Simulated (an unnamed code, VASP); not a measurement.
# How long does HSE06 take for CdICl?

The system is a slab of composition CdICl. A run at the HSE06 level (3 atoms, 6×6×1 k mesh) finished in 2.6 min in the unnamed code, on 4 threads of an Arm Neoverse V1.

Cell: 3 atoms, edges of 3.961, 3.961 and 30.527 Å, angles of 90°, 90° and 120°. Single points with forces, stress and bands on a path, run with the unnamed code. Settings: no spin polarisation. Each one ran with 4 threads of an Arm Neoverse V1.

| Method | Basis | k mesh | Gap (eV) | Largest force (eV/Å) | Wall time | Notes |
| --- | --- | --- | --- | --- | --- | --- |
| PBE | PAW, 420 eV | 12×12×1 | 1.59 | 0.121 | 10 s |  |
| r²SCAN | PAW, 500 eV | 12×12×1 | 2.01 | 0.003 | 21 s | also fields on a grid |
| HF | PAW, 420 eV | 6×6×1 | 8.37 | 0.381 | 4.1 min | also fields on a grid |
| HSE06 | PAW, 420 eV | 6×6×1 | 2.51 | 0.064 | 2.6 min |  |
| PBE0 | PAW, 420 eV | 6×6×1 | 3.19 | 0.072 | 2.8 min |  |

No ratio to PBE is drawn for r²SCAN, HSE06 or PBE0, since the runs differ in settings.

The cell is the same as above. Single points with forces and stress, run with VASP 6.6.1. Settings: no spin polarisation.

| Method | Basis | k mesh | Gap (eV) | Largest force (eV/Å) |
| --- | --- | --- | --- | --- |
| PBE | PAW (Cd, Cl, I), 400 eV | 12×12×1 | 1.58 | 0.151 |
| r²SCAN | PAW (Cd, Cl, I), 440 eV | 6×6×1 | 2.00 | 0.036 |
| HSE06 | PAW (Cd, Cl, I), 400 eV | 6×6×1 | 2.50 | 0.045 |

The starting cell is the same as above. Relaxation of the atoms and part of the cell, computed with the unnamed code. Settings: plane waves to 420 eV with PAW; a 6×6×1 k mesh; no spin polarisation. HSE06 took 6.9 min on 4 threads of an Arm Neoverse V1. Result: gap 2.53 eV.

Another structure of this composition, at the start: 3 atoms, edges of 3.999, 3.999 and 30.527 Å, angles of 90°, 90° and 120°. Relaxations of the atoms and part of the cell, run with the unnamed code. Settings: a 6×6×1 k mesh; no spin polarisation. Hardware for each run: 4 threads of an Arm Neoverse V1.

| Method | Basis | Gap (eV) | Wall time | Notes |
| --- | --- | --- | --- | --- |
| PBEsol | PAW, 420 eV | 1.54 | 14 s | also fields on a grid |
| r²SCAN | PAW, 500 eV | 2.01 | 28 s |  |

No cost ratio is given, since the runs differ in settings.

The HSE06 (unnamed code, single point) run was launched with `dft run input.yaml --threads 4 --pin off --max-ram 5529MiB --backend cpu --events-out ev --progress --plain --runs-dir out`.

Each time is the wall time of a single run on a host shared with other jobs, which makes it rough. The times of the unnamed code are those of a development build of December 2026. Gaps lie between the cell's highest filled and lowest empty level on the k mesh. Results belong to these settings; their convergence is not shown here.
